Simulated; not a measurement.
# The cost of calculations on Na4

Na4 has 4 atoms, and is taken here with a charge of +1 and with spin multiplicity 4, which need not be its ground state. A run at the CCSD(T)/def2-TZVPP level (128 basis functions) needed 75 s, on 4 threads of an Arm Neoverse V1, building on an earlier run. Every run below took under five minutes.

Neighbour distances: Na–Na 3.93 to 3.94 Å. Single points, run with an electronic-structure code. Settings: unrestricted; no search from other starts. Each one ran with 4 threads of an Arm Neoverse V1.

| Method | Basis | Energy (hartree) | Correlation energy (hartree) | Wall time | Notes |
| --- | --- | --- | --- | --- | --- |
| LDA | def2-TZVP (128 functions) | −645.58600 | – | 0.95 s | started from an earlier run |
| PBE | def2-TZVP (128 functions) | −648.51385 | – | 1.9 s | started from an earlier run |
| r²SCAN | def2-TZVP (128 functions) | −648.85646 | – | 5.0 s | started from an earlier run |
| HF | 6-31G (52 functions) | −647.23259 | – | 0.25 s |  |
| LC-ωPBE | def2-TZVP (128 functions) | −648.70104 | – | 3.8 s | started from an earlier run |
| r²SCAN0 | def2-TZVP (128 functions) | −648.82849 | – | 5.5 s | started from an earlier run |
| ωB97X-V | def2-TZVP (128 functions) | −648.82089 | – | 12 s | started from an earlier run |
| PBE-QIDH | def2-TZVP (128 functions) | −648.42491 | – | 3.0 s | 4 frozen orbitals; started from an earlier run |
| MP2 | def2-TZVP (128 functions) | −647.93541 | −0.65792 | 1.2 s | 4 frozen orbitals; started from an earlier run |
| RPA@PBE | def2-TZVP (128 functions) | −648.27720 | −1.01489 | 3.0 s | 4 frozen orbitals; started from an earlier run |
| CCSD(T) | def2-TZVPP (128 functions) | −647.96892 | −0.69142 | 75 s | 4 frozen orbitals; started from an earlier run |

No ratio to PBE/def2-TZVP is drawn for the higher levels, because of different settings or a start from an earlier run.

The CCSD(T)/def2-TZVPP run was launched with `dft run in.yaml --threads 4 --pin off --events-out ev --progress --plain --max-ram 3916MiB`.

Times are wall-clock times, each measured once on a host shared with other jobs, which makes it rough. The program was a development build of December 2026, and later builds may differ in speed. The results hold for the settings shown, and need not be converged.
